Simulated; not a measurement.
# CHSSi at 6 levels of theory: results, times and hardware

CHSSi has 4 atoms, and is taken here as neutral and with spin multiplicity 2. A run at the CCSD(T)/def2-TZVPP level (129 basis functions) finished in 23 s, on 2 threads of an Intel Xeon Platinum 8259CL (Cascade Lake).

Neighbour distances: Si–S 1.93 Å, Si–C 1.70 Å, C–H 1.08 Å. Single points, computed with an electronic-structure code. Settings: def2-TZVPP (129 functions); unrestricted. Hardware for each run: 2 threads of an Intel Xeon Platinum 8259CL (Cascade Lake).

| Method | Energy (hartree) | Correlation energy (hartree) | Wall time | Notes |
| --- | --- | --- | --- | --- |
| PBE-D4 | −725.95219 | – | 4.6 s |  |
| r²SCAN-D4 | −726.24072 | – | 9.0 s |  |
| B3LYP-D4 | −726.35460 | – | 4.8 s |  |
| PBE0-D4 | −726.00379 | – | 5.0 s |  |
| ωB97M-V | −726.25279 | – | 17 s |  |
| CCSD(T) | −725.30154 | −0.45400 | 23 s | 11 frozen orbitals |

No ratio to PBE-D4 is drawn for the higher levels, because of different settings or searches for a lower state. ⟨S²⟩ of the unrestricted determinant reaches 1.27, against 0.75 for a pure spin state. The T1 diagnostic reaches 0.069, so coupled cluster is less dependable here than usual.

The CCSD(T) run was launched with `dft run in.yaml --threads 2 --pin off --events-out ev --progress --plain --max-ram 4352MiB`.

Times are wall-clock times, each measured once on a host shared with other jobs, which makes it rough. The program was a development build of December 2026, and later builds may differ in speed. Unless noted, its times include a search for a lower state from other starts. Results belong to these settings; their convergence is not shown here.
